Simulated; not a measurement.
# How long does CCSD(T) take for CH9BGeSi?

CH9BGeSi (SMILES [BH2][GeH]([CH3])[SiH3]) has 13 atoms, and is taken here as neutral and with spin multiplicity 1. A run at the CCSD(T)/def2-TZVPP level (278 basis functions) took 2.6 min, on 4 threads of an Intel Xeon Platinum 8259CL (Cascade Lake). Every run below took under five minutes.

Neighbour distances include: Ge–Si 2.40 Å, Ge–C 1.96 Å, B–Ge 2.04 Å, Ge–H 1.54 Å. Single points, computed with an electronic-structure code. Hardware for each run: 4 threads of an Intel Xeon Platinum 8259CL (Cascade Lake).

| Method | Basis | Energy (hartree) | Correlation energy (hartree) | HOMO–LUMO gap (eV) | Dipole (D) | Wall time | Notes |
| --- | --- | --- | --- | --- | --- | --- | --- |
| BLYP-D4 | def2-TZVPP (278 functions) | −2434.87984 | – | 3.31 | – | 2.5 s |  |
| revPBE-D4 | def2-TZVPP (278 functions) | −2434.64673 | – | 3.35 | – | 2.4 s |  |
| B97M-V | def2-TZVPP (278 functions) | −2434.41426 | – | 3.79 | – | 9.0 s |  |
| r²SCAN-D4 | def2-TZVPP (278 functions) | −2434.78189 | – | 3.82 | 0.76 | 5.0 s | also forces |
| CAM-B3LYP-D4 | def2-TZVPP (278 functions) | −2434.94991 | – | 7.57 | – | 4.9 s |  |
| HSE06-D4 | def2-TZVPP (278 functions) | −2434.38148 | – | 4.49 | – | 4.4 s |  |
| PBE0-D4 | def2-TZVPP (278 functions) | −2434.39361 | – | 5.26 | – | 4.0 s |  |
| B2PLYP | def2-TZVPP (278 functions) | −2434.29810 | – | – | – | 7.5 s | 16 frozen orbitals |
| MP2 | def2-QZVPP (543 functions) | −2433.11446 | −0.96470 | – | – | 30 s | 16 frozen orbitals |
| RPA@PBE | def2-TZVPP (278 functions) | −2433.23467 | −1.20230 | – | – | 5.5 s | 16 frozen orbitals |
| CCSD(T) | def2-TZVPP (278 functions) | −2432.85589 | −0.75975 | – | – | 2.6 min | 16 frozen orbitals |

With matching settings and hardware, B2PLYP/def2-TZVPP took about 2.9 times as long as BLYP-D4/def2-TZVPP, RPA@PBE/def2-TZVPP about 2.2 times and CCSD(T)/def2-TZVPP about 61 times. No ratio to BLYP-D4/def2-TZVPP is drawn for r²SCAN-D4/def2-TZVPP or MP2/def2-QZVPP, since the runs differ in settings.

The CCSD(T)/def2-TZVPP run was launched with `dft run in.yaml --threads 4 --pin off --events-out ev --progress --plain --max-ram 10444MiB`.

Times are wall-clock times, each measured once on a host shared with other jobs, which makes it rough. The program was a development build of December 2026, and later builds may differ in speed. Unless noted, its times include a search for a lower state from other starts. Results belong to these settings; their convergence is not shown here.
